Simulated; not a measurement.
# The cost of calculations on Li2Ge2N3

The system is a crystal of composition Li2Ge2N3. A run at the r²SCAN level (7 atoms, 12×12×12 k mesh) finished in 47 s, on 1 thread of an Arm Neoverse V2. Every run below took under five minutes.

Cell: 7 atoms, space group I4/mmm, edges of 5.528 Å, angles of 137°, 137° and 62.5°, 11.09 Å³ per atom. Single points with forces and stress, computed with an electronic-structure code. Settings: a 12×12×12 k mesh; no spin polarisation. Hardware for each run: 1 thread of an Arm Neoverse V2.
- PBE (plane waves to 420 eV with PAW; also bands on a path, DOS, Bader charges, populations and fields on a grid): 2.5 min; no gap, pressure 0.0 GPa, largest force 0.000 eV/Å
- r²SCAN (plane waves to 500 eV with PAW): 47 s; no gap, pressure −4.4 GPa, largest force 0.153 eV/Å

No ratio is drawn from the two times, since the runs differ in settings.

The r²SCAN run was launched with `dft run input.yaml --threads 1 --pin off --max-ram 2560MiB --backend cpu --events-out ev --progress --plain --runs-dir out`.

Each time is the wall time of a single run on a shared host, where other jobs can slow it. The times of the program are those of a development build of December 2026. Results belong to these settings; their convergence is not shown here.
